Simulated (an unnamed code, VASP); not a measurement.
# ThP at 3 levels of theory: results, times and hardware

The system is a crystal of composition ThP. A run at the HSE06 level (2 atoms, 6×6×6 k mesh) took 35 min in VASP, with 1 MPI rank on an Intel Xeon.

Cell: 2 atoms, space group P-6m2, edges of 3.951, 3.951 and 3.758 Å, angles of 90°, 90° and 120°, 25.40 Å³ per atom. Single points with forces and stress, computed with VASP 6.6.1. Settings: no spin polarisation.

| Method | Basis | k mesh | Gap (eV) | Pressure (GPa) | Wall time | Hardware | Notes |
| --- | --- | --- | --- | --- | --- | --- | --- |
| PBE | PAW (P, Th), 500 eV | 6×6×6 | none | 0.0 | 16 s | 1 MPI rank, Intel Xeon |  |
| r²SCAN | PAW (P, Th), 800 eV | 10×10×10 | none | 0.6 | 7.7 min | 1 MPI rank, AMD EPYC (Zen 3) | also fields on a grid |
| HSE06 | PAW (P, Th), 400 eV | 6×6×6 | none | −0.8 | 35 min | 1 MPI rank, Intel Xeon |  |

No ratio to PBE is drawn for r²SCAN or HSE06, since the runs differ in hardware or settings. The times of r²SCAN and HSE06 include a first step with PBE, which took 1.7 min and 12 s.

The starting cell is the same as above. Relaxation at fixed volume, computed with the unnamed code. Settings: plane waves to 500 eV with PAW; a 10×10×10 k mesh; no spin polarisation; r²SCAN. Result: no gap.

Each step of the HSE06 run was launched with `mpirun -np 1 vasp_std > vasp.out`.

Times are wall-clock times, each measured once on a host shared with other jobs, which makes it rough. The results hold for the settings shown, and need not be converged.
